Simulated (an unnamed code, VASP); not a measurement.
# Timings for F: LDA, r²SCAN and more

The system is a crystal of composition F. A run at the r²SCAN level (2 atoms, 19×19×10 k mesh) needed 9.6 s in the unnamed code, on 1 thread of an Arm Neoverse V1.

Cell: 2 atoms, space group P6_3/mmc, edges of 2.904, 2.904 and 2.921 Å, angles of 90°, 90° and 120°, 10.66 Å³ per atom. Single points with forces, stress and bands on a path, run with the unnamed code. Settings: a 19×19×10 k mesh; no spin polarisation. Each one ran with 1 thread of an Arm Neoverse V1.
- LDA (all-electron LAPW): 19 s; no gap, pressure −10.5 GPa
- PBEsol (all-electron LAPW): 20 s; no gap, pressure −4.8 GPa
- r²SCAN (plane waves to 500 eV with PAW (an earlier set); also field gradients): 9.6 s; no gap, pressure −5.0 GPa

No ratio to LDA is drawn for r²SCAN, since the runs differ in settings.

Starting cell: 2 atoms, space group P6_3/mmc, edges of 2.557, 2.557 and 4.126 Å, angles of 90°, 90° and 60°, 11.68 Å³ per atom. Relaxation of cell and atoms, run with VASP 6.6.1. Settings: plane waves to 600 eV with PAW (F); a 14×14×8 k mesh; no spin polarisation. r²SCAN result: relaxed volume 9.49 Å³/atom, no gap.

r²SCAN includes a first step with PBE.

The r²SCAN (unnamed code) run was launched with `dft run input.yaml --threads 1 --pin off --max-ram 2048MiB --backend cpu --events-out ev --progress --plain --runs-dir out`.

Times are wall-clock times, each measured once on a host shared with other jobs, which makes it rough. The times of the unnamed code are those of a development build of December 2026. Results belong to these settings; their convergence is not shown here.
